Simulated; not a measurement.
# CHOS: results and run times by method

CHOS has 4 atoms, and is taken here as neutral and with spin multiplicity 2. A run at the CCSD(T)/def2-TZVPP level (118 basis functions) finished in 12 s, on 2 threads of an Arm Neoverse V1. Every run below took under a minute.

Neighbour distances: C–S 1.58 Å, C–O 1.31 Å, O–H 0.97 Å. Single points, computed with an electronic-structure code. Settings: def2-TZVPP (118 functions); unrestricted. Each run used 2 threads of an Arm Neoverse V1.
- PBE-D4: 1.5 s; energy −511.82392 hartree
- r²SCAN-D4: 3.6 s; energy −512.02893 hartree
- B3LYP-D4: 2.2 s; energy −512.13305 hartree
- PBE0-D4: 2.2 s; energy −511.84798 hartree
- ωB97M-V: 6.5 s; energy −512.05312 hartree
- CCSD(T) (7 frozen orbitals): 12 s; energy −511.42272 hartree, correlation energy −0.58516 hartree

No ratio to PBE-D4 is drawn for the higher levels, because of different settings or searches for a lower state.

The CCSD(T) run was launched with `dft run in.yaml --threads 2 --pin off --events-out ev --progress --plain --max-ram 4352MiB`.

Times are wall-clock times, each measured once on a host shared with other jobs, which makes it rough. The times of the program are those of a development build of December 2026. Unless noted, its times include a search for a lower state from other starts. Results belong to these settings; their convergence is not shown here.
